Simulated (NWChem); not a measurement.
# How long does B3LYP take for C2H3NO2?

C2H3NO2 (SMILES N=CC(=O)O) has 8 atoms, and is taken here as neutral and with spin multiplicity 1. A run at the B3LYP/6-31G* level (76 basis functions) finished in 25 s in NWChem, on 1 thread of an Intel Xeon 6975P-C (Granite Rapids).

Neighbour distances include: C–O 1.20 to 1.34 Å, C–N 1.25 Å, C–C 1.51 Å, O–H 0.97 Å. Single points with forces, computed with NWChem 7.3.0. Each one ran with 1 thread of an Intel Xeon 6975P-C (Granite Rapids).
- TPSS (def2-SVP, 85 functions): 38 s; energy −283.03026 hartree, HOMO–LUMO gap 3.41 eV, dipole 2.20 D
- HF (3-21G, 51 functions): 2.1 s; energy −280.05951 hartree, HOMO–LUMO gap 13.98 eV, dipole 2.26 D
- B3LYP (6-31G*, 76 functions): 25 s; energy −283.18991 hartree, HOMO–LUMO gap 5.39 eV, dipole 2.18 D
- MP2 (STO-3G, 28 functions; 5 frozen orbitals): 2.9 s; energy −278.17119 hartree, correlation energy −0.26401 hartree

No ratio to TPSS/def2-SVP is drawn for B3LYP/6-31G* or MP2/STO-3G, since the runs differ in settings.

The B3LYP/6-31G* run was launched with `python run.py`.

Times are wall-clock times, each measured once on a shared host, where other jobs can slow it. The results hold for the settings shown, and need not be converged.
